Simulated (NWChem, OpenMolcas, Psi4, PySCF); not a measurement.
# CHClF2 at 13 levels of theory: results, times and hardware

CHClF2 has 5 atoms, and is taken here with a charge of +1 and with spin multiplicity 2. A run at the CCSD/6-311+G** level (102 basis functions) took 2.6 min in Psi4, on 1 thread of an AMD EPYC 7R43 (Zen 3).

Neighbour distances: C–Cl 1.76 Å, C–F 1.33 Å, C–H 1.09 Å. Single points, run with Psi4 1.11. Settings: 6-311+G** (102 functions); unrestricted.

| Method | Energy (hartree) | Correlation energy (hartree) | Wall time | Hardware | Notes |
| --- | --- | --- | --- | --- | --- |
| PBE | −697.80563 | – | 48 s | 1 thread, Intel Xeon Platinum 8259CL (Cascade Lake) |  |
| M06-L | −698.17426 | – | 67 s | 1 thread, Intel Xeon Platinum 8259CL (Cascade Lake) |  |
| r²SCAN | −698.08391 | – | 1.8 min | 1 thread, Intel Xeon Platinum 8259CL (Cascade Lake) | also forces |
| HF | −696.46990 | – | 7.8 s | 1 thread, AMD EPYC 7571 |  |
| PBE0 | −697.82837 | – | 44 s | 1 thread, Intel Xeon Platinum 8259CL (Cascade Lake) | also forces |
| ωB97M-V | −698.12698 | – | 2.1 min | 1 thread, Intel Xeon 6975P-C (Granite Rapids) |  |
| ωB97X-V | −698.06301 | – | 2.4 min | 1 thread, Intel Xeon Platinum 8259CL (Cascade Lake) |  |
| DSD-PBEP86 | −697.49552 | – | 34 s | 1 thread, Intel Xeon Platinum 8259CL (Cascade Lake) | 8 frozen orbitals; density fitting for correlation |
| MP2 | −697.13701 | −0.66711 | 18 s | 1 thread, AMD EPYC 7571 | 8 frozen orbitals |
| MP3 | −697.14835 | −0.67846 | 39 s | 1 thread, Intel Xeon Platinum 8259CL (Cascade Lake) | 8 frozen orbitals |
| CCSD | −697.16034 | −0.69044 | 2.6 min | 1 thread, AMD EPYC 7R43 (Zen 3) | 8 frozen orbitals |

At the same numerical settings on the same kind of machine, ωB97X-V took about 2.2 times as long as M06-L. No ratio to M06-L is drawn for the other higher levels, since the runs differ in hardware or settings. MP2 gives 97 % of the correlation energy of CCSD.

The geometry is the same as above. Single points, run with PySCF 2.14.0. Settings: 6-311+G** (102 functions); unrestricted.

| Method | Energy (hartree) | Hardware | Notes |
| --- | --- | --- | --- |
| PBE | −697.80562 | 1 thread, Arm Neoverse V2 |  |
| r²SCAN | −698.08395 | 1 thread, Arm Neoverse V1 |  |
| PBE0 | −697.82837 | 1 thread, Arm Neoverse V1 |  |
| B2PLYP | −697.89764 | 1 thread, Arm Neoverse V1 | 8 frozen orbitals |

The geometry is the same as above. Single points, run with OpenMolcas 26.06. Settings: 6-311+G** (102 functions); unrestricted. Each one ran with 1 thread of an Arm Neoverse V1.

| Method | Energy (hartree) |
| --- | --- |
| PBE | −697.80368 |
| r²SCAN | −698.08398 |
| HF | −696.46990 |
| PBE0 | −697.82837 |

The geometry is the same as above. Single points, run with NWChem 7.3.0. Settings: 6-311+G** (102 functions); unrestricted.

| Method | Energy (hartree) | Correlation energy (hartree) | Hardware | Notes |
| --- | --- | --- | --- | --- |
| revPBE | −698.06625 | – | 1 thread, Intel Xeon Platinum 8488C (Sapphire Rapids) |  |
| r²SCAN | −698.08397 | – | 1 thread, Intel Xeon Platinum 8488C (Sapphire Rapids) |  |
| HF | −696.46990 | – | 1 thread, Intel Xeon 6975P-C (Granite Rapids) |  |
| PBE0 | −697.82837 | – | 1 thread, Intel Xeon Platinum 8488C (Sapphire Rapids) |  |
| B2PLYP | −697.89764 | – | 1 thread, AMD EPYC 9R45 (Zen 5) | 8 frozen orbitals |
| MP2 | −697.13701 | −0.66711 | 1 thread, Intel Xeon Platinum 8259CL (Cascade Lake) | 8 frozen orbitals |

The CCSD run was launched with `python job.py`.

Times are wall-clock times, each measured once on a shared host, where other jobs can slow it. The results hold for the settings shown, and need not be converged.
